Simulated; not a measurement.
# BSnClF: results and run times by method

BSnClF (SMILES F[B][Sn][Cl]) has 4 atoms, and is taken here as neutral and with spin multiplicity 2. A run at the r²SCAN-D4/def2-SVP level (72 basis functions) took 7.2 s, on 1 thread of an AMD EPYC (Zen 3).

Neighbour distances: Sn–Cl 2.39 Å, B–Sn 2.30 Å, B–F 1.28 Å. Single points, run with an electronic-structure code. Settings: unrestricted. Each one ran with 1 thread of an AMD EPYC (Zen 3).
- r²SCAN-D4 (def2-SVP, 72 functions; no search from other starts; core potential): 7.2 s; energy −798.97832 hartree
- HF (STO-3G, 46 functions): 7.5 s; energy −6540.31087 hartree

No ratio is drawn from the two times, since the runs differ in settings.

The r²SCAN-D4/def2-SVP run was launched with `dft run input.yaml --threads 1 --pin off --max-ram 2610MiB --events-out events.jsonl --progress --plain --runs-dir runs`.

Each time is the wall time of a single run on a host shared with other jobs, which makes it rough. The times of the program are those of a development build of December 2026. Unless noted, its times include a search for a lower state from other starts. The results hold for the settings shown, and need not be converged.
